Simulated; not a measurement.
# CH6BISi: results and run times by method

CH6BISi (SMILES CB([SiH3])I) has 10 atoms, and is taken here as neutral and with spin multiplicity 1. A run at the r²SCAN-D4/def2-SVP level (102 basis functions) took 1.4 s, on 2 threads of an Intel Xeon at 2.7 GHz. Every run below took under ten seconds.

Neighbour distances include: B–I 2.12 Å, B–Si 1.98 Å, B–C 1.57 Å, Si–H 1.47 Å. Single points, computed with an electronic-structure code. Hardware for each run: 2 threads of an Intel Xeon at 2.7 GHz.

| Method | Basis | Energy (hartree) | Wall time | Notes |
| --- | --- | --- | --- | --- |
| r²SCAN-D4 | def2-SVP (102 functions) | −653.67480 | 1.4 s | no search from other starts; core potential |
| HF | STO-3G (52 functions) | −7201.60198 | 0.59 s |  |

No cost ratio is given, since the runs differ in settings.

The r²SCAN-D4/def2-SVP run was launched with `dft run input.yaml --threads 2 --pin off --max-ram 4350MiB --events-out events.jsonl --progress --plain --runs-dir runs`.

Each time is the wall time of a single run on a host shared with other jobs, which makes it rough. The program was a development build of December 2026, and later builds may differ in speed. Unless noted, its times include a search for a lower state from other starts. Results belong to these settings; their convergence is not shown here.
